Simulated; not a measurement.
Timings for LiCuPO4: PBE and r²SCAN

The system is a crystal of composition LiCuPO4. A run at the r²SCAN level (7 atoms, 6×6×6 k mesh) finished in 61 s, on 2 threads of an Arm Neoverse V2.

Cell: 7 atoms, space group I-4, edges of 4.902 Å, angles of 119°, 119° and 91.7°, 12.07 Å³ per atom. Single points with forces, stress and populations, computed with an electronic-structure code. Settings: spin-polarised.

Method  Basis        k mesh    Gap (eV)  Pressure (GPa)  Largest force (eV/Å)  Net moment (μB)  Wall time  Hardware                    Notes
PBE     PAW, 420 eV  12×12×12  0.25      0.3             0.168                 1.00             11 min     2 threads, Arm Neoverse N1  also analysis of states
r²SCAN  PAW, 500 eV  6×6×6     0.94      −5.0            0.367                 1.00             61 s       2 threads, Arm Neoverse V2

No ratio is drawn from the two times, since the runs differ in hardware and settings.

The starting cell is the same as above. Relaxation of cell and atoms, computed with an electronic-structure code. Further output: populations. Settings: plane waves to 500 eV with PAW; a 6×6×6 k mesh; spin-polarised. r²SCAN took 3.0 min on 2 threads of an Arm Neoverse V2. Result: relaxed volume 11.41 Å³/atom, gap 1.11 eV, net moment 1.00 μB.

The r²SCAN (single point) run was launched with:
    dft run input.yaml --threads 2 --pin off --max-ram 5120MiB --backend cpu --events-out ev --progress --plain --runs-dir out

Times are wall-clock times, each measured once on a host shared with other jobs, which makes it rough. The program was a development build of December 2026, and later builds may differ in speed. With spin, its times can include a search for a lower state. Gaps are read on the k mesh, which can miss the band edges. Some runs may not have reached the lowest state. Results belong to these settings; their convergence is not shown here.
